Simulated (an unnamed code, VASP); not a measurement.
# Timings for CaHI: r²SCAN

The system is a crystal of composition CaHI. A relaxation of cell and atoms at the r²SCAN+rVV10 level (6 atoms, 6×4×4 k mesh) needed 73 s in the unnamed code, on 2 threads of an Intel Xeon 6975P-C (Granite Rapids).

Starting cell: 6 atoms, space group Pmmn, edges of 3.930, 6.219 and 7.069 Å, angles of 90°, 28.80 Å³ per atom. Relaxation of cell and atoms, computed with the unnamed code. Further output: fields on a grid. Settings: plane waves to 500 eV with PAW; a 6×4×4 k mesh; no spin polarisation. r²SCAN+rVV10 took 73 s on 2 threads of an Intel Xeon 6975P-C (Granite Rapids). Result: relaxed volume 28.92 Å³/atom, gap 3.61 eV.

Starting cell: 6 atoms, space group Pmmn, edges of 3.685, 4.467 and 9.187 Å, angles of 90°, 25.21 Å³ per atom. Relaxation of cell and atoms, run with VASP 6.6.1. Settings: plane waves to 500 eV with PAW (Ca_sv, H, I); a 6×6×2 k mesh; no spin polarisation; PBEsol. Result: relaxed volume 28.50 Å³/atom, gap 3.08 eV.

The r²SCAN+rVV10 run was launched with `dft run input.yaml --threads 2 --pin off --max-ram 2211MiB --backend cpu --events-out ev --progress --plain --runs-dir out`.

Each time is the wall time of a single run on a host shared with other jobs, which makes it rough. The times of the unnamed code are those of a development build of December 2026. Gaps are read on the k mesh, which can miss the band edges. The results hold for the settings shown, and need not be converged.
